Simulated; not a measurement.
# What PBE and HSE06 cost for SnP

The system is a crystal of composition SnP. A run at the HSE06 level (4 atoms, 5×5×3 k mesh) needed 39 s, on 4 threads of an Intel Xeon Platinum 8259CL (Cascade Lake). Every run below took under a minute.

Cell: 4 atoms, space group P-3m1, edges of 4.132, 4.132 and 6.876 Å, angles of 90°, 90° and 120°, 25.42 Å³ per atom. Single points with forces, run with an electronic-structure code. Settings: plane waves to 600 eV with PAW; no spin polarisation.
- PBE (9×9×5 mesh; also stress): 5.1 s on 2 threads of an Arm Neoverse V2; no gap, pressure 1.6 GPa, largest force 0.094 eV/Å
- HSE06 (5×5×3 mesh): 39 s on 4 threads of an Intel Xeon Platinum 8259CL (Cascade Lake); gap 0.15 eV, largest force 0.144 eV/Å

No cost ratio is given, since the runs differ in hardware and settings.

The HSE06 run was launched with `dft run input.yaml --threads 4 --pin off --max-ram 12288MiB --backend cpu --events-out ev --progress --plain --runs-dir out`.

Times are wall-clock times, each measured once on a shared host, where other jobs can slow it. The times of the program are those of a development build of December 2026. Gaps are read on the k mesh, which can miss the band edges. Results belong to these settings; their convergence is not shown here.
